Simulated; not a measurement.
# Ti2Cu3P3 at 2 levels of theory: results, times and hardware

The system is a crystal of composition Ti2Cu3P3. A run at the r²SCAN level (8 atoms, 10×10×10 k mesh) finished in 2.8 min, on 1 thread of an Intel Xeon Platinum 8488C (Sapphire Rapids).

Starting cell: 8 atoms, space group Imm2, edges of 6.663 Å, angles of 146.4°, 60° and 131.8°, 15.11 Å³ per atom. Relaxation of cell and atoms, run with an electronic-structure code. Settings: plane waves to 420 eV with PAW; a 5×5×5 k mesh; no spin polarisation. PBE took 2.6 min on 1 thread of an Intel Xeon Platinum 8488C (Sapphire Rapids). Result: relaxed volume 14.59 Å³/atom, no gap.

Another cell: 8 atoms, space group Imm2, edges of 6.991 Å, angles of 149.3°, 53.2° and 137.6°, 14.62 Å³ per atom. Single point with forces and stress, computed with an electronic-structure code. Settings: plane waves to 500 eV with PAW; a 10×10×10 k mesh; no spin polarisation. r²SCAN took 2.8 min on 1 thread of an Intel Xeon Platinum 8488C (Sapphire Rapids). Result: no gap, pressure −2.3 GPa, largest force 0.146 eV/Å.

The r²SCAN run was launched with `dft run input.yaml --threads 1 --pin off --max-ram 2560MiB --backend cpu --events-out ev --progress --plain --runs-dir out`.

Times are wall-clock times, each measured once on a host shared with other jobs, which makes it rough. The times of the program are those of a development build of December 2026. The results hold for the settings shown, and need not be converged.
